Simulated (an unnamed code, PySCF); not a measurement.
# What LDA and CCSD(T) cost for C3H3Cl

C3H3Cl (SMILES C#CCCl) has 7 atoms, and is taken here as neutral and with spin multiplicity 1. A run at the CCSD(T)/def2-TZVPP level (177 basis functions) finished in 17 s in the unnamed code, on 2 threads of an Intel Xeon Platinum 8581C (Emerald Rapids).

Neighbour distances: C–Cl 1.79 Å, C–C 1.20 to 1.44 Å, C–H 1.06 to 1.09 Å. Single points, run with the unnamed code. Hardware for each run: 2 threads of an Intel Xeon Platinum 8581C (Emerald Rapids).

| Method | Basis | Energy (hartree) | Correlation energy (hartree) | HOMO–LUMO gap (eV) | Dipole (D) | Wall time | Notes |
| --- | --- | --- | --- | --- | --- | --- | --- |
| LDA | def2-TZVPP (177 functions) | −573.72790 | – | 5.38 | – | 0.55 s |  |
| revPBE-D4 | def2-TZVPP (177 functions) | −576.20415 | – | 5.51 | – | 0.95 s |  |
| B97M-V | def2-TZVPP (177 functions) | −576.18602 | – | 6.09 | – | 3.1 s |  |
| r²SCAN-D4 | def2-TZVPP (177 functions) | −576.19980 | – | 5.97 | 1.69 | 1.9 s | also forces |
| HSE06-D4 | def2-TZVPP (177 functions) | −575.99521 | – | 7.02 | – | 1.4 s |  |
| PBE0-D4 | def2-TZVPP (177 functions) | −576.00997 | – | 7.81 | – | 1.2 s |  |
| ωB97X-V | def2-TZVPP (177 functions) | −576.19838 | – | 12.49 | – | 3.0 s |  |
| PBE-QIDH | def2-TZVPP (177 functions) | −575.90307 | – | – | – | 2.1 s | 8 frozen orbitals |
| MP2 | def2-QZVPP (331 functions) | −575.56040 | −0.70909 | – | – | 8.5 s | 8 frozen orbitals |
| RPA@PBE | def2-TZVPP (177 functions) | −575.86359 | −1.06785 | – | – | 1.8 s | 8 frozen orbitals |
| CCSD(T) | def2-TZVPP (177 functions) | −575.55757 | −0.72392 | – | – | 17 s | 8 frozen orbitals |

On like hardware and at like settings, PBE-QIDH/def2-TZVPP took about 0.69 times as long as B97M-V/def2-TZVPP, RPA@PBE/def2-TZVPP about 0.56 times and CCSD(T)/def2-TZVPP about 5.3 times. A ratio under one can come from fewer iterations or a quieter host. No ratio to B97M-V/def2-TZVPP is drawn for MP2/def2-QZVPP, since the runs differ in settings.

Neighbour distances: C–Cl 1.79 Å, C–C 1.20 to 1.44 Å, C–H 1.06 to 1.09 Å. NMR calculations, computed with PySCF 2.14.0 (with in-house routines). Settings: pcSseg-2 (193 functions); density fitting. Each run used 1 thread of an Arm Neoverse N1.

| Method | Mean C shielding (ppm) | Mean H shielding (ppm) | HOMO–LUMO gap (eV) |
| --- | --- | --- | --- |
| KT3 | 120.4 | 27.93 | 5.50 |
| B97-2 | 118.4 | 28.13 | 7.46 |

Another geometry was used too. Neighbour distances: C–Cl 1.61 Å, C–C 1.30 to 1.38 Å, C–H 0.89 to 1.00 Å. No bond of normal length joins C3H2Cl and H, which come within 1.44 Å. The geometry need not be a minimum. Single point, run with the unnamed code. Settings: 6-31G (46 functions). CCSDT (8 frozen orbitals) took 7.0 s on 2 threads of an Intel Xeon Platinum 8581C (Emerald Rapids). Result: energy −574.86811 hartree, correlation energy −0.37099 hartree.

The CCSD(T)/def2-TZVPP run was launched with `dft run in.yaml --threads 2 --pin off --events-out ev --progress --plain --max-ram 4352MiB`.

Times are wall-clock times, each measured once on a shared host, where other jobs can slow it. The unnamed code was a development build of December 2026, and later builds may differ in speed. Unless noted, its times include a search for a lower state from other starts. Results belong to these settings; their convergence is not shown here.
